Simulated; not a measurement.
# AlSiNH5: results and run times by method

AlSiNH5 has 8 atoms, and is taken here with a charge of −1 and with spin multiplicity 1. A run at the CCSD(T)/def2-TZVPPD level (218 basis functions) needed 57 s, on 2 threads of an Arm Neoverse V1.

Neighbour distances: Si–N 1.65 Å, Al–N 1.71 Å, Si–H 1.52 Å, Al–H 1.62 to 1.63 Å. Single points, computed with an electronic-structure code. Settings: def2-TZVPPD (218 functions). Each one ran with 2 threads of an Arm Neoverse V1.
- PBE-D4: 2.6 s; energy −589.41962 hartree
- r²SCAN-D4: 6.0 s; energy −589.69414 hartree
- B3LYP-D4: 3.6 s; energy −589.84479 hartree
- PBE0-D4: 3.7 s; energy −589.47373 hartree, HOMO–LUMO gap 4.98 eV
- ωB97M-V: 12 s; energy −589.70857 hartree
- CCSD(T) (11 frozen orbitals): 57 s; energy −588.78821 hartree, correlation energy −0.49785 hartree

On like hardware and at like settings, r²SCAN-D4 took about 2.3 times as long as PBE-D4, ωB97M-V about 4.7 times and CCSD(T) about 22 times.

The CCSD(T) run was launched with `dft run in.yaml --threads 2 --pin off --events-out ev --progress --plain --max-ram 4352MiB`.

Times are wall-clock times, each measured once on a shared host, where other jobs can slow it. The program was a development build of December 2026, and later builds may differ in speed. Unless noted, its times include a search for a lower state from other starts. Results belong to these settings; their convergence is not shown here.
